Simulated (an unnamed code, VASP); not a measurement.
# The cost of calculations on MgSe

The system is a crystal of composition MgSe. A relaxation of cell and atoms at the r²SCAN level (4 atoms, 8×8×6 k mesh) took 6.5 min in the unnamed code, on 1 thread of an Arm Neoverse V1.

Starting cell: 4 atoms, space group P4/nmm, edges of 4.475, 4.475 and 5.683 Å, angles of 90°, 28.45 Å³ per atom. Relaxation of cell and atoms, run with the unnamed code. Settings: plane waves to 500 eV with PAW; an 8×8×6 k mesh; no spin polarisation. r²SCAN took 6.5 min on 1 thread of an Arm Neoverse V1. Result: relaxed volume 34.29 Å³/atom, gap 1.99 eV.

Another cell: 4 atoms, space group P4/nmm, edges of 4.602, 4.602 and 5.009 Å, angles of 90°, 26.52 Å³ per atom. Single point with forces and stress, run with VASP 6.6.1. Settings: plane waves to 600 eV with PAW (Mg, Se); a 6×6×6 k mesh; no spin polarisation; PBE. Result: gap 2.23 eV, pressure −0.1 GPa.

The r²SCAN run was launched with `dft run input.yaml --threads 1 --pin off --max-ram 3072MiB --backend cpu --events-out ev --progress --plain --runs-dir out`.

Each time is the wall time of a single run on a shared host, where other jobs can slow it. The unnamed code was a development build of December 2026, and later builds may differ in speed. Gaps are read on the k mesh, which can miss the band edges. The results hold for the settings shown, and need not be converged.
